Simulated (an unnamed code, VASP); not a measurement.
# Hg2TeO at 3 levels of theory: results, times and hardware

The system is a crystal of composition Hg2TeO. A run at the HSE06 level (4 atoms, 4×4×2 k mesh) needed 19 min in VASP, with 1 MPI rank on an Intel Xeon (Emerald Rapids).

Cell: 4 atoms, space group P-4m2, edges of 4.239, 4.239 and 5.610 Å, angles of 90°, 25.20 Å³ per atom. Single points with forces and stress, run with VASP 6.6.1. Settings: no spin polarisation.

| Method | Basis | k mesh | Gap (eV) | Pressure (GPa) | Largest force (eV/Å) | Wall time | Hardware | Notes |
| --- | --- | --- | --- | --- | --- | --- | --- | --- |
| PBE | PAW (Hg, O, Te), 600 eV | 4×4×4 | none | 2.6 | 0.071 | 69 s | 1 MPI rank, AMD EPYC (Zen 3) |  |
| r²SCAN | PAW (Hg, O, Te), 660 eV | 4×4×4 | none | 0.5 | 0.002 | 5.0 min | 1 MPI rank, AMD EPYC (Zen 3) | also fields on a grid |
| HSE06 | PAW (Hg, O, Te), 520 eV | 4×4×2 | none | 0.1 | 0.172 | 19 min | 1 MPI rank, Intel Xeon (Emerald Rapids) | also fields on a grid |

No ratio to PBE is drawn for r²SCAN or HSE06, since the runs differ in hardware or settings. The times of r²SCAN and HSE06 include a first step with PBE, which took 67 s and 15 s.

The cell is the same as above. Single points with forces and stress, run with the unnamed code. Settings: no spin polarisation.

| Method | Basis | k mesh | Gap (eV) | Pressure (GPa) | Largest force (eV/Å) | Hardware | Notes |
| --- | --- | --- | --- | --- | --- | --- | --- |
| PBE | PAW, 420 eV | 6×6×4 | none | 2.2 | 0.081 | 2 threads, Arm Neoverse V1 | also bands on a path |
| r²SCAN | PAW, 500 eV | 6×6×4 | none | 0.0 | 0.000 | 2 threads, Arm Neoverse V1 | also bands on a path |
| HSE06 | PAW, 420 eV | 4×4×2 | none | −0.1 | 0.120 | 4 threads, Arm Neoverse N1 |  |

No ratio to PBE is drawn for r²SCAN or HSE06, since the runs differ in hardware or settings.

Starting cell: 4 atoms, space group P-4m2, edges of 4.245, 4.245 and 5.850 Å, angles of 90°, 26.36 Å³ per atom. Relaxation of cell and atoms, computed with VASP 6.6.1. Settings: plane waves to 660 eV with PAW (Hg, O, Te); a 6×6×4 k mesh; no spin polarisation. r²SCAN took 39 min with 1 MPI rank on an AMD EPYC (Zen 5). Result: relaxed volume 25.39 Å³/atom, no gap.

The time of r²SCAN includes a first relaxation with PBE, which took 4.2 min.

Each step of the HSE06 (VASP) run was launched with `mpirun -np 1 vasp_std > vasp.out`.

Times are wall-clock times, each measured once on a host shared with other jobs, which makes it rough. The unnamed code was a development build of December 2026. The 4×4×2 mesh is coarse, and a denser one would cost more. The results hold for the settings shown, and need not be converged.
